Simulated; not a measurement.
# Timings for CH2ClSi: HF and r²SCAN

CH2ClSi (SMILES [CH][SiH].[Cl]) has 5 atoms, and is taken here as neutral and with spin multiplicity 2. A run at the r²SCAN-D4/def2-SVP level (60 basis functions) needed 2.0 s, on 1 thread of an Intel Xeon 6975P-C (Granite Rapids). Every run below took under ten seconds.

Neighbour distances: Si–C 1.71 Å, Si–H 1.47 Å, C–H 1.08 Å. No bond of normal length joins CH2Si and Cl, which come within 1.89 Å. Single points, run with an electronic-structure code. Settings: unrestricted. Hardware for each run: 1 thread of an Intel Xeon 6975P-C (Granite Rapids).

| Method | Basis | Energy (hartree) | Wall time | Notes |
| --- | --- | --- | --- | --- |
| r²SCAN-D4 | def2-SVP (60 functions) | −788.43778 | 2.0 s | no search from other starts |
| HF | STO-3G (25 functions) | −778.48616 | 0.52 s |  |

No cost ratio is given, since the runs differ in settings. ⟨S²⟩ of the unrestricted determinant reaches 1.60, against 0.75 for a pure spin state.

The r²SCAN-D4/def2-SVP run was launched with `dft run input.yaml --threads 1 --pin off --max-ram 2610MiB --events-out events.jsonl --progress --plain --runs-dir runs`.

Each time is the wall time of a single run on a host shared with other jobs, which makes it rough. The program was a development build of December 2026, and later builds may differ in speed. Unless noted, its times include a search for a lower state from other starts. The results hold for the settings shown, and need not be converged.
